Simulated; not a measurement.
GaBGeSiH4: results and run times by method

GaBGeSiH4 has 8 atoms, and is taken here as neutral and with spin multiplicity 1. A run at the r²SCAN-D4/def2-SVP level (116 basis functions) took 1.4 s, on 2 threads of an Intel Xeon 6975P-C (Granite Rapids). Every run below took under ten seconds.

Neighbour distances include: Ga–Ge 2.75 Å, Ge–Si 2.38 Å, B–Ge 2.01 Å, Si–H 1.51 Å. No bond of normal length joins GaBGeSiH3 and H, which come within 2.07 Å. Single points, run with an electronic-structure code. Hardware for each run: 2 threads of an Intel Xeon 6975P-C (Granite Rapids).

Method     Basis                     Energy (hartree)  HOMO–LUMO gap (eV)  Wall time  Notes
r²SCAN-D4  def2-SVP (116 functions)  −4317.81494       1.50                1.4 s      no search from other starts
HF         STO-3G (54 functions)     −4264.69311       –                   1.7 s

No ratio is drawn from the two times, since the runs differ in settings.

The r²SCAN-D4/def2-SVP run was launched with:
    dft run input.yaml --threads 2 --pin off --max-ram 4350MiB --events-out events.jsonl --progress --plain --runs-dir runs

Times are wall-clock times, each measured once on a host shared with other jobs, which makes it rough. The times of the program are those of a development build of December 2026. Unless noted, its times include a search for a lower state from other starts. Results belong to these settings; their convergence is not shown here.
